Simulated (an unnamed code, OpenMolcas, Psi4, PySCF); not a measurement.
# Timings for SeO2: PBE, MP3 and more

SeO2 (SMILES O=[Se]=O) has 3 atoms, and is taken here as neutral and with spin multiplicity 3, which need not be its ground state. A run at the MP3/def2-TZVPP level (110 basis functions) finished in Psi4, on 1 thread of an Intel Xeon at 2.5 GHz (Skylake/Cascade Lake).

Neighbour distances: Se–O 1.57 Å. Single points, computed with the unnamed code. Settings: STO-3G (28 functions); unrestricted. Each run used 1 thread of an Arm Neoverse V1.

| Method | Energy (hartree) | Correlation energy (hartree) | Wall time | Notes |
| --- | --- | --- | --- | --- |
| PBE | −2522.43697 | – | 5.4 s |  |
| SVWN5 | −2518.29673 | – | 2.9 s |  |
| r²SCAN | −2523.04443 | – | 32 s |  |
| HF | −2521.07279 | – | 0.86 s |  |
| B3LYP | −2522.97645 | – | 7.8 s |  |
| HSE06 | −2522.64791 | – | 7.8 s |  |
| PBE0 | −2522.65371 | – | 6.0 s |  |
| B2PLYP | −2522.49447 | – | 6.9 s | 11 frozen orbitals |
| MP2 | −2521.12610 | −0.05330 | 0.95 s | 11 frozen orbitals |
| RPA@PBE | −2521.20956 | −0.27726 | 8.1 s | 11 frozen orbitals |
| CCSD(T) | −2521.14912 | −0.07633 | 1.3 s | 11 frozen orbitals |
| CCSDT | −2521.14999 | −0.07719 | 2.6 s | 11 frozen orbitals |
| CCSDT(Q) | −2521.15010 | −0.07731 | 3.6 s | 11 frozen orbitals |
| full CI | −2521.15011 | – | 2.1 s | 11 frozen orbitals |

No ratio to PBE is drawn for the higher levels, because of different settings or searches for a lower state. CCSDT(Q) lies 0.98 millihartree below CCSD(T).

The geometry is the same as above. Single points, run with PySCF 2.14.0. Settings: STO-6G (28 functions); unrestricted. Hardware for each run: 1 thread of an Arm Neoverse V2.

| Method | Energy (hartree) | Correlation energy (hartree) | Dipole (D) | Notes |
| --- | --- | --- | --- | --- |
| PBE | −2538.08097 | – | 0.95 |  |
| r²SCAN | −2538.69524 | – | 1.04 |  |
| PBE0 | −2538.26063 | – | 1.03 |  |
| B2PLYP | −2538.09070 | – | – | 11 frozen orbitals |
| MP2 | −2536.65654 | −0.12416 | – | 11 frozen orbitals |
| CISD | −2536.67805 | −0.14568 | – | 11 frozen orbitals |
| CCSD(T) | −2536.69492 | −0.16254 | – | 11 frozen orbitals |
| CCSDT | −2536.69685 | −0.16447 | – | 11 frozen orbitals |

CCSDT lies 1.93 millihartree below CCSD(T).

Another geometry was used too. Neighbour distances: Se–O 1.60 Å. Single points, run with Psi4 1.11. Settings: def2-TZVPP (110 functions); unrestricted. Hardware for each run: 1 thread of an Intel Xeon at 2.5 GHz (Skylake/Cascade Lake).

| Method | Energy (hartree) | Correlation energy (hartree) | Dipole (D) | Notes |
| --- | --- | --- | --- | --- |
| PBE | −2551.42249 | – | 1.81 |  |
| TPSS | −2551.87624 | – | 1.78 | also forces |
| HF | −2549.47351 | – | 2.16 | also forces |
| HSE06 | −2551.47399 | – | 1.96 | also forces |
| DSD-PBEP86 | −2550.86110 | – | – | 11 frozen orbitals; density fitting for correlation |
| MP2 | −2550.18551 | −0.71200 | – | 11 frozen orbitals |
| MP3 | −2550.16979 | −0.69628 | – | 11 frozen orbitals |

The geometry is the same as just above. Single points, computed with OpenMolcas 26.06. Settings: def2-TZVPP (110 functions); unrestricted. Each run used 1 thread of an Arm Neoverse V2.

| Method | Energy (hartree) | Dipole (D) |
| --- | --- | --- |
| PBE | −2551.42249 | 1.81 |
| r²SCAN | −2551.84325 | 1.83 |
| HF | −2549.47351 | 2.16 |
| B3LYP | −2551.94881 | 1.98 |

The MP3/def2-TZVPP run was launched with `psi4 --qcschema input.json -n 1 --memory 2200MB`.

Each time is the wall time of a single run on a shared host, where other jobs can slow it. The times of the unnamed code are those of a development build of December 2026. Unless noted, its times include a search for a lower state from other starts. Results belong to these settings; their convergence is not shown here.
